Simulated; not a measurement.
# What PBE and CCSDT(Q) cost for GaP2H

GaP2H has 4 atoms, and is taken here as neutral and with spin multiplicity 5, which need not be its ground state. A run at the CCSDT(Q)/cc-pVDZ level (68 basis functions) took 1.9 min, on 1 thread of an Arm Neoverse V2. Every run below took under five minutes.

Neighbour distances: Ga–P 2.31 Å, P–P 2.10 Å, P–H 1.43 Å. Single points, run with an electronic-structure code. Settings: cc-pVDZ (68 functions); unrestricted. Each one ran with 1 thread of an Arm Neoverse V2.

| Method | Energy (hartree) | Correlation energy (hartree) | Dipole (D) | Wall time | Notes |
| --- | --- | --- | --- | --- | --- |
| LDA | −2602.40949 | – | – | 9.5 s |  |
| PBE | −2607.37074 | – | – | 20 s |  |
| r²SCAN | −2607.91363 | – | 1.05 | 48 s | also forces |
| HF | −2605.17552 | – | – | 7.5 s |  |
| B3LYP | −2608.05856 | – | – | 18 s |  |
| PBE0 | −2607.46926 | – | 1.03 | 14 s | also forces |
| r²SCAN0 | −2607.88297 | – | – | 29 s |  |
| B2PLYP | −2607.29025 | – | – | 15 s | 24 frozen orbitals |
| MP2 | −2605.39091 | −0.21539 | – | 9.5 s | 24 frozen orbitals |
| RPA@PBE | −2605.56621 | −0.43463 | – | 32 s | 24 frozen orbitals |
| CCSD(T) | −2605.44583 | −0.27031 | – | 77 s | 24 frozen orbitals; also forces |
| CCSDT(Q) | −2605.44847 | −0.27294 | – | 1.9 min | 24 frozen orbitals |

No ratio to PBE is drawn for the higher levels, because of different settings or searches for a lower state. CCSDT(Q) lies 2.64 millihartree below CCSD(T).

The CCSDT(Q) run was launched with `dft run in.yaml --threads 1 --pin off --events-out ev --progress --plain --max-ram 2393MiB`.

Times are wall-clock times, each measured once on a shared host, where other jobs can slow it. The times of the program are those of a development build of December 2026. Unless noted, its times include a search for a lower state from other starts. The results hold for the settings shown, and need not be converged.
